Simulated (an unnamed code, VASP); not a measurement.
LiAlSi4O10 at 2 levels of theory: results, times and hardware

The system is a periodic cell of composition LiAlSi4O10. A run at the r²SCAN level (32 atoms, 3×5×2 k mesh) took 47 s in the unnamed code, on 1 thread of an AMD EPYC 9R45 (Zen 5).

Cell: 32 atoms, space group P2/c, edges of 7.734, 5.228 and 11.948 Å, angles of 90°, 113.1° and 90°, 13.88 Å³ per atom. Single points with forces, stress, populations and field gradients, computed with the unnamed code. Settings: a 3×5×2 k mesh; no spin polarisation. Each one ran with 1 thread of an AMD EPYC 9R45 (Zen 5).

Method  Basis        Gap (eV)  Pressure (GPa)  Largest force (eV/Å)  Wall time  Notes
PBE     PAW, 420 eV  5.37      0.1             0.080                 28 s
r²SCAN  PAW, 500 eV  5.94      −4.3            0.294                 47 s       also fields on a grid

No ratio is drawn from the two times, since the runs differ in settings.

The cell is the same as above. Single point with forces, stress and field gradients, computed with VASP 6.6.1. Settings: plane waves to 520 eV with PAW (Al, Li_sv, O, Si); a 3×5×2 k mesh; no spin polarisation. r²SCAN result: gap 5.94 eV, largest force 0.258 eV/Å.

The r²SCAN (unnamed code) run was launched with:
    dft run input.yaml --threads 1 --pin off --max-ram 2560MiB --backend cpu --events-out ev --progress --plain --runs-dir out

Each time is the wall time of a single run on a host shared with other jobs, which makes it rough. The unnamed code was a development build of December 2026, and later builds may differ in speed. Gaps are read on the k mesh, which can miss the band edges. Results belong to these settings; their convergence is not shown here.
